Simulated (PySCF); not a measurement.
How long does PBE0 take for C4H12BN?

C4H12BN (SMILES [NH3+][BH2-]C1CCC1) has 18 atoms, and is taken here as neutral and with spin multiplicity 1. An NMR calculation at the PBE0/pcSseg-1 level (162 basis functions) took 15 s in PySCF, on 1 thread of an Intel Xeon 6975P-C (Granite Rapids). Every run below took under a minute.

Neighbour distances include: B–N 1.64 Å, C–C 1.54 to 1.55 Å, B–C 1.61 Å, N–H 1.02 Å. NMR calculations, run with PySCF 2.14.0 (with in-house routines). Settings: pcSseg-1 (162 functions); density fitting. Each one ran with 1 thread of an Intel Xeon 6975P-C (Granite Rapids).

Method  Mean C shielding (ppm)  Mean H shielding (ppm)  HOMO–LUMO gap (eV)  Wall time  Notes
B97-2   157.7                   29.37                   7.05                13 s
PBE0    158.9                   29.26                   7.29                15 s       also field gradients

No cost ratio is given, since the runs differ in settings.

Times are wall-clock times, each measured once on a shared host, where other jobs can slow it. The results hold for the settings shown, and need not be converged.
